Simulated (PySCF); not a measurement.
# The cost of calculations on C5H8F2Si

C5H8F2Si (SMILES FC(F)C1C=CC[SiH2]1) has 16 atoms, and is taken here as neutral and with spin multiplicity 1. An NMR calculation at the PBE0/pcSseg-1 level (183 basis functions) finished in 21 s in PySCF, on 1 thread of an Arm Neoverse V2.

Neighbour distances include: Si–C 1.90 to 1.91 Å, C–F 1.36 Å, C–C 1.34 to 1.51 Å, Si–H 1.49 Å. NMR calculations, computed with PySCF 2.14.0 (with in-house routines). Settings: pcSseg-1 (183 functions); density fitting. Hardware for each run: 1 thread of an Arm Neoverse V2.
- PBE0 (continuum solvent, chloroform; also field gradients): 21 s; mean C shielding 92.5 ppm, mean H shielding 27.13 ppm, HOMO–LUMO gap 7.53 eV
- ωB97X-D: 25 s; mean C shielding 93.0 ppm, mean H shielding 27.38 ppm, HOMO–LUMO gap 11.19 eV

No ratio is drawn from the two times, since the runs differ in settings.

Each time is the wall time of a single run on a shared host, where other jobs can slow it. Results belong to these settings; their convergence is not shown here.
